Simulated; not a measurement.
# What PBE and r²SCAN cost for TiSn

The system is a crystal of composition TiSn. A relaxation of cell and atoms at the r²SCAN level (8 atoms, 6×6×6 k mesh) took 5.3 min, on 4 threads of an AMD EPYC 7R43 (Zen 3). Every run below took under ten minutes.

Starting cell: 8 atoms, space group Cm, edges of 5.239, 5.239 and 5.602 Å, angles of 105.5°, 105.5° and 115.4°, 15.04 Å³ per atom. Relaxations of cell and atoms, computed with an electronic-structure code. Settings: a 6×6×6 k mesh; no spin polarisation. Each one ran with 4 threads of an AMD EPYC 7R43 (Zen 3).

| Method | Basis | Relaxed volume (Å³/atom) | Gap (eV) | Wall time |
| --- | --- | --- | --- | --- |
| PBE | PAW, 420 eV | 20.27 | none | 3.5 min |
| PBEsol | PAW, 420 eV | 19.40 | none | 3.7 min |
| r²SCAN | PAW, 500 eV | 19.97 | none | 5.3 min |

No ratio to PBE is drawn for r²SCAN, since the runs differ in settings.

The r²SCAN run was launched with `dft run input.yaml --threads 4 --pin off --max-ram 6144MiB --backend cpu --events-out ev --progress --plain --runs-dir out`.

Times are wall-clock times, each measured once on a shared host, where other jobs can slow it. The program was a development build of December 2026, and later builds may differ in speed. The results hold for the settings shown, and need not be converged.
